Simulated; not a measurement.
# PbSnS2 at 2 levels of theory: results, times and hardware

The system is a crystal of composition PbSnS2. A run at the HSE06 level (16 atoms, 4×4×2 k mesh) finished in 23 min, on 8 threads of an AMD EPYC (Zen 3).

Cell: 16 atoms, space group Cm, edges of 5.718, 5.718 and 10.989 Å, angles of 90.1°, 89.9° and 90.7°, 22.46 Å³ per atom. Single points with forces, stress and bands on a path, computed with an electronic-structure code. Settings: plane waves to 420 eV with PAW; no spin polarisation.

| Method | k mesh | Gap (eV) | Pressure (GPa) | Largest force (eV/Å) | Wall time | Hardware | Notes |
| --- | --- | --- | --- | --- | --- | --- | --- |
| LDA-D3(BJ) | 6×6×4 | 0.71 | 0.0 | 0.001 | 78 s | 4 threads, Intel Xeon at 2.7 GHz |  |
| HSE06 | 4×4×2 | 1.06 | 6.7 | 0.173 | 23 min | 8 threads, AMD EPYC (Zen 3) | also fields on a grid |

No ratio is drawn from the two times, since the runs differ in hardware and settings.

The HSE06 run was launched with `dft run input.yaml --threads 8 --pin off --max-ram 20480MiB --backend cpu --events-out ev --progress --plain --runs-dir out`.

Times are wall-clock times, each measured once on a shared host, where other jobs can slow it. The program was a development build of December 2026, and later builds may differ in speed. Gaps are read on the k mesh, which can miss the band edges. Results belong to these settings; their convergence is not shown here.
